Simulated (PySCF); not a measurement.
# The cost of calculations on C6H6F

C6H6F (SMILES FC1C=CC=C[CH+]1) has 13 atoms, and is taken here with a charge of +1 and with spin multiplicity 1. A run at the B3LYP-D3(BJ)/def2-TZVP level (253 basis functions) needed 14 s in PySCF, on 1 thread of an Arm Neoverse V2.

Neighbour distances: C–F 1.33 Å, C–C 1.37 to 1.46 Å, C–H 1.09 to 1.15 Å. Single points, run with PySCF 2.14.0 (with in-house routines). Settings: def2-TZVP (253 functions); density fitting. Hardware for each run: 1 thread of an Arm Neoverse V2.

| Method | Energy (hartree) | HOMO–LUMO gap (eV) | Wall time |
| --- | --- | --- | --- |
| BLYP-D3(BJ) | −331.80555 | 3.04 | 29 s |
| OPBE | −331.73553 | 3.12 | 28 s |
| TPSS-D3(BJ) | −331.95324 | 3.18 | 47 s |
| B3LYP-D3(BJ) | −331.90973 | 4.51 | 14 s |
| PBE0-D3(BJ) | −331.51779 | 4.91 | 14 s |
| ωB97X-D3(BJ) | −331.99953 | 9.17 | 17 s |

With matching settings and hardware, PBE0-D3(BJ) took about 0.49 times as long as BLYP-D3(BJ). A ratio under one can come from fewer iterations or a quieter host. No ratio to BLYP-D3(BJ) is drawn for TPSS-D3(BJ), since the runs differ in settings.

Times are wall-clock times, each measured once on a host shared with other jobs, which makes it rough. Results belong to these settings; their convergence is not shown here.
